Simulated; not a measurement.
# What PBE and MP2 cost for Sn5Cl4

Sn5Cl4 has 9 atoms, and is taken here with a charge of +1 and with spin multiplicity 2. A run at the MP2/def2-SVP level (202 basis functions) took 39 s, on 6 threads of an Intel Xeon at 2.5 GHz, building on an earlier run. Every run below took under a minute.

Neighbour distances: Sn–Sn 2.91 to 3.09 Å, Sn–Cl 2.56 to 2.96 Å. Single points, computed with an electronic-structure code. Settings: def2-SVP (202 functions); unrestricted; no search from other starts; core potential; started from an earlier run.

| Method | Energy (hartree) | Correlation energy (hartree) | Wall time | Hardware | Notes |
| --- | --- | --- | --- | --- | --- |
| PBE-D4 | −2911.12695 | – | 5.5 s | 4 threads, Intel Xeon 6975P-C (Granite Rapids) |  |
| r²SCAN-D4 | −2912.13638 | – | 29 s | 6 threads, Intel Xeon at 2.5 GHz |  |
| PBE0-D4 | −2911.29014 | – | 36 s | 6 threads, Intel Xeon at 2.5 GHz |  |
| PBE-QIDH | −2909.44238 | – | 52 s | 6 threads, Intel Xeon at 2.5 GHz | 40 frozen orbitals |
| MP2 | −2905.23467 | −0.98122 | 39 s | 6 threads, Intel Xeon at 2.5 GHz | 40 frozen orbitals |

No ratio to PBE-D4 is drawn for the higher levels, since the runs differ in hardware.

The MP2 run was launched with `dft run in.yaml --threads 6 --pin off --events-out ev --progress --plain --max-ram 7833MiB`.

Each time is the wall time of a single run on a host shared with other jobs, which makes it rough. The program was a development build of December 2026, and later builds may differ in speed. Results belong to these settings; their convergence is not shown here.
